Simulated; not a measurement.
# What PBE and CCSD(T) cost for CHOSe

CHOSe (SMILES O[C]=[Se]) has 4 atoms, and is taken here as neutral and with spin multiplicity 2. A run at the CCSD(T)/def2-TZVPP level (124 basis functions) finished in 61 s, on 2 threads of an Arm Neoverse V2. Every run below took under five minutes.

Neighbour distances: C–Se 1.73 Å, C–O 1.30 Å, O–H 0.97 Å. Single points, run with an electronic-structure code. Settings: def2-TZVPP (124 functions); unrestricted. Each run used 2 threads of an Arm Neoverse V2.
- PBE-D4: 1.9 s; energy −2514.97700 hartree
- r²SCAN-D4: 4.5 s; energy −2515.38708 hartree
- B3LYP-D4: 2.5 s; energy −2515.49342 hartree
- PBE0-D4: 2.9 s; energy −2515.04471 hartree
- ωB97M-V: 11 s; energy −2515.28063 hartree
- CCSD(T) (11 frozen orbitals): 61 s; energy −2513.80338 hartree, correlation energy −0.67394 hartree

No ratio to PBE-D4 is drawn for the higher levels, because of different settings or searches for a lower state.

The CCSD(T) run was launched with `dft run in.yaml --threads 2 --pin off --events-out ev --progress --plain --max-ram 4352MiB`.

Each time is the wall time of a single run on a shared host, where other jobs can slow it. The times of the program are those of a development build of December 2026. Unless noted, its times include a search for a lower state from other starts. Results belong to these settings; their convergence is not shown here.
